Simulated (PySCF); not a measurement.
# What ωB97X and PBE0 cost for CuGeH2F2

CuGeH2F2 has 6 atoms, and is taken here with a charge of +1 and with spin multiplicity 1. An NMR calculation at the PBE0/pcSseg-1 level (130 basis functions) finished in 11 s in PySCF, on 1 thread of an Arm Neoverse V1.

Neighbour distances: Cu–Ge 3.01 Å, Ge–F 1.78 Å, Cu–F 2.13 Å, Ge–H 1.52 Å. NMR calculation, computed with PySCF 2.14.0 (with in-house routines). Settings: pcSseg-1 (130 functions); density fitting. PBE0 took 11 s on 1 thread of an Arm Neoverse V1. Result: mean H shielding 24.63 ppm, HOMO–LUMO gap 5.58 eV.

The geometry is the same as above. Single point with fields on a grid, run with PySCF 2.14.0 (with in-house routines). Settings: def2-TZVP (167 functions); density fitting. ωB97X-D3(BJ) took 14 s on 1 thread of an Arm Neoverse V1. Result: energy −3918.24736 hartree, HOMO–LUMO gap 10.37 eV.

Each time is the wall time of a single run on a host shared with other jobs, which makes it rough. The results hold for the settings shown, and need not be converged.
